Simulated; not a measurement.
# Timings for EuS: PBE and PBE0

The system is a crystal of composition EuS. A run at the PBE0 level (2 atoms, 6×6×6 k mesh) finished in 33 min, on 1 thread of an Arm Neoverse V1.

Cell: 2 atoms, space group Pm-3m, edges of 3.637 Å, angles of 90°, 24.06 Å³ per atom. Single points with forces, stress, populations and fields on a grid, computed with an electronic-structure code. Settings: plane waves to 420 eV with PAW; spin-polarised.

| Method | k mesh | Gap (eV) | Pressure (GPa) | Net moment (μB) | Wall time | Hardware | Notes |
| --- | --- | --- | --- | --- | --- | --- | --- |
| PBE+U | 10×10×10 | 0.47 | 0.0 | 7.00 | 83 s | 1 thread, Arm Neoverse V2 | U = 6 eV on Eu; also bands on a path |
| PBE0 | 6×6×6 | 1.64 | −0.8 | 7.00 | 33 min | 1 thread, Arm Neoverse V1 |  |

No ratio is drawn from the two times, since the runs differ in hardware and settings.

The PBE0 run was launched with `dft run input.yaml --threads 1 --pin off --max-ram 3072MiB --backend cpu --events-out ev --progress --plain --runs-dir out`.

Each time is the wall time of a single run on a shared host, where other jobs can slow it. The program was a development build of December 2026, and later builds may differ in speed. With spin, its times can include a search for a lower state. Gaps are read on the k mesh, which can miss the band edges. Some runs may not have reached the lowest state. Results belong to these settings; their convergence is not shown here.
